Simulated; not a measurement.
# What PBE and HSE06 cost for ZrGa

The system is a crystal of composition ZrGa. A run at the HSE06 level (2 atoms, 6×6×6 k mesh) took 31 s, on 2 threads of an Arm Neoverse V1. Every run below took under five minutes.

Cell: 2 atoms, space group Pm-3m, edges of 3.368 Å, angles of 90°, 19.11 Å³ per atom. Single points with forces and stress, run with an electronic-structure code. Settings: no spin polarisation. Hardware for each run: 2 threads of an Arm Neoverse V1.

| Method | Basis | k mesh | Gap (eV) | Pressure (GPa) | Wall time | Notes |
| --- | --- | --- | --- | --- | --- | --- |
| PBE | PAW, 420 eV | 10×10×10 | none | 0.0 | 1.1 s |  |
| r²SCAN | PAW, 500 eV | 10×10×10 | none | −1.4 | 4.0 s | also populations and fields on a grid |
| HSE06 | PAW, 420 eV | 6×6×6 | none | −1.2 | 31 s | also populations and fields on a grid |

No ratio to PBE is drawn for r²SCAN or HSE06, since the runs differ in settings.

Starting cell: 2 atoms, space group Pm-3m, edges of 3.390 Å, angles of 90°, 19.47 Å³ per atom. Relaxation of cell and atoms, run with an electronic-structure code. Further output: fields on a grid. Settings: plane waves to 500 eV with PAW; a 16×16×16 k mesh; no spin polarisation. r²SCAN took 91 s on 1 thread of an Intel Xeon Platinum 8259CL (Cascade Lake). Result: relaxed volume 18.88 Å³/atom, no gap.

The HSE06 run was launched with `dft run input.yaml --threads 2 --pin off --max-ram 2662MiB --backend cpu --events-out ev --progress --plain --runs-dir out`.

Times are wall-clock times, each measured once on a host shared with other jobs, which makes it rough. The program was a development build of December 2026, and later builds may differ in speed. Results belong to these settings; their convergence is not shown here.
